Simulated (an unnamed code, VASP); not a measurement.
# The cost of calculations on Rb3TlF6

The system is a crystal of composition Rb3TlF6. A relaxation of cell and atoms at the r²SCAN+rVV10 level (10 atoms, 4×4×4 k mesh) took 3.0 h in VASP, with 1 MPI rank on an Intel Xeon.

Starting cell: 10 atoms, space group R-3, edges of 6.569 Å, angles of 61.9°, 20.91 Å³ per atom. Relaxation of cell and atoms, computed with VASP 6.6.1. Settings: plane waves to 660 eV with PAW (F, Rb_sv, Tl_d); a 4×4×4 k mesh; no spin polarisation. r²SCAN+rVV10 took 3.0 h with 1 MPI rank on an Intel Xeon. Result: relaxed volume 20.30 Å³/atom, gap 4.43 eV.

The time of r²SCAN+rVV10 includes a first relaxation with PBE, which took 29 min.

Starting cell: 10 atoms, space group R-3, edges of 6.673 Å, angles of 60.9°, 21.44 Å³ per atom. Relaxation of cell and atoms, computed with the unnamed code. Settings: plane waves to 420 eV with PAW; a 4×4×4 k mesh; no spin polarisation; PBEsol. Result: relaxed volume 20.91 Å³/atom, gap 3.83 eV.

Each step of the r²SCAN+rVV10 run was launched with `mpirun -np 1 vasp_std > vasp.out`.

Times are wall-clock times, each measured once on a shared host, where other jobs can slow it. Gaps are read on the k mesh, which can miss the band edges. Results belong to these settings; their convergence is not shown here.
